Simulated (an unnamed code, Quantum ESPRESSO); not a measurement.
# The cost of calculations on HfVGe

The system is a crystal of composition HfVGe. A relaxation of cell and atoms at the r²SCAN level (6 atoms, 12×12×12 k mesh) needed 5.5 min in the unnamed code, on 2 threads of an AMD EPYC 7B13 (Zen 3).

Starting cell: 6 atoms, space group I4/mmm, edges of 7.605 Å, angles of 152°, 152° and 40°, 16.11 Å³ per atom. Relaxation of cell and atoms, computed with the unnamed code. Settings: plane waves to 500 eV with PAW; a 12×12×12 k mesh; no spin polarisation. r²SCAN took 5.5 min on 2 threads of an AMD EPYC 7B13 (Zen 3). Result: relaxed volume 16.43 Å³/atom, no gap.

The cell is the same as at the start above. Single point with stress, run with Quantum ESPRESSO 7.5. Settings: plane waves to 612 eV with GBRV 1.5 LDA; a 4×4×4 k mesh; spin-polarised. Result: no gap, pressure −5.0 GPa.

The r²SCAN run was launched with `dft run input.yaml --threads 2 --pin off --max-ram 5120MiB --backend cpu --events-out ev --progress --plain --runs-dir out`.

Times are wall-clock times, each measured once on a host shared with other jobs, which makes it rough. The times of the unnamed code are those of a development build of December 2026. The 4×4×4 mesh is coarse, and a denser one would cost more. The results hold for the settings shown, and need not be converged.
